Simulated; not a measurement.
# What PBE and HSE06 cost for CdSi63C64

The system is a supercell of composition CdSi63C64 with a charge of −1 per cell. A run at the HSE06 level (128 atoms, 1×1×1 shifted k mesh) finished in 83 s, on one NVIDIA H100 GPU and 4 threads of an AMD EPYC 7R13 (Zen 3), building on an earlier run.

Cell: 128 atoms, edges of 12.388 Å, angles of 60°, 10.50 Å³ per atom. Single points with forces, run with an electronic-structure code. Settings: spin-polarised; total moment held. Each run used one NVIDIA H100 GPU and 4 threads of an AMD EPYC 7R13 (Zen 3).
- PBE (plane waves to 420 eV with PAW (an earlier set); 1×1×1 shifted mesh; started from an earlier run): 7.1 s; gap 0.07 eV, largest force 0.026 eV/Å, net moment 1.00 μB
- r²SCAN (plane waves to 500 eV with PAW (an earlier set); 2×2×2 shifted mesh): 14 s; no gap, largest force 0.295 eV/Å, net moment 1.00 μB
- HSE06 (plane waves to 420 eV with PAW (an earlier set); 1×1×1 shifted mesh; started from an earlier run; also populations, field gradients and analysis of states): 83 s; largest force 0.300 eV/Å

No ratio to PBE is drawn for r²SCAN or HSE06, since the runs differ in settings. At one k point in this cell, the results of HSE06 may be off.

Times are wall-clock times, each measured once on a host shared with other jobs, which makes it rough. Other jobs may have used the GPU too. The program was a development build of December 2026, and later builds may differ in speed. With spin, its times can include a search for a lower state. Gaps lie between the cell's highest filled and lowest empty level on the k mesh. The results hold for the settings shown, and need not be converged.
